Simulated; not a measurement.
How long does CCSD(T) take for TaN2H5O2?

TaN2H5O2 (SMILES [NH]=[Ta]([NH2])([OH])[OH]) has 10 atoms, and is taken here as neutral and with spin multiplicity 1. A run at the CCSD(T)/def2-TZVPP level (250 basis functions) finished in 2.5 min, on 4 threads of an Intel Xeon Platinum 8581C (Emerald Rapids).

Neighbour distances: Ta–O 1.92 Å, Ta–N 1.77 to 1.99 Å, O–H 0.96 Å, N–H 1.01 Å. Single points, run with an electronic-structure code. Settings: core potential. Each run used 4 threads of an Intel Xeon Platinum 8581C (Emerald Rapids).

Method     Basis                       Energy (hartree)  Correlation energy (hartree)  HOMO–LUMO gap (eV)  Dipole (D)  Wall time  Notes
LDA        def2-TZVPP (250 functions)  −318.22062        –                             5.37                –           2.0 s
revPBE-D4  def2-TZVPP (250 functions)  −320.30391        –                             5.40                –           1.5 s
B97M-V     def2-TZVPP (250 functions)  −320.23870        –                             5.87                –           4.5 s
r²SCAN-D4  def2-TZVPP (250 functions)  −320.20538        –                             5.93                0.74        3.0 s      also forces
HSE06-D4   def2-TZVPP (250 functions)  −319.99145        –                             6.82                –           2.1 s
LC-ωPBE    def2-TZVPP (250 functions)  −320.15984        –                             12.29               –           1.9 s
PBE0-D4    def2-TZVPP (250 functions)  −320.00500        –                             7.58                –           2.0 s
PBE-QIDH   def2-TZVPP (250 functions)  −319.87590        –                             –                   –           8.0 s      4 frozen orbitals
MP2        def2-QZVPP (459 functions)  −319.69541        −1.44733                      –                   –           13 s       4 frozen orbitals
RPA@PBE    def2-TZVPP (250 functions)  −320.12921        −1.97363                      –                   –           4.9 s      4 frozen orbitals
CCSD(T)    def2-TZVPP (250 functions)  −319.60758        −1.37290                      –                   –           2.5 min    4 frozen orbitals

At the same numerical settings on the same kind of machine, PBE-QIDH/def2-TZVPP took about 5.3 times as long as revPBE-D4/def2-TZVPP, RPA@PBE/def2-TZVPP about 3.2 times and CCSD(T)/def2-TZVPP about 99 times. No ratio to revPBE-D4/def2-TZVPP is drawn for r²SCAN-D4/def2-TZVPP or MP2/def2-QZVPP, since the runs differ in settings.

The CCSD(T)/def2-TZVPP run was launched with:
    dft run in.yaml --threads 4 --pin off --events-out ev --progress --plain --max-ram 10444MiB

Times are wall-clock times, each measured once on a host shared with other jobs, which makes it rough. The program was a development build of December 2026, and later builds may differ in speed. Unless noted, its times include a search for a lower state from other starts. The results hold for the settings shown, and need not be converged.
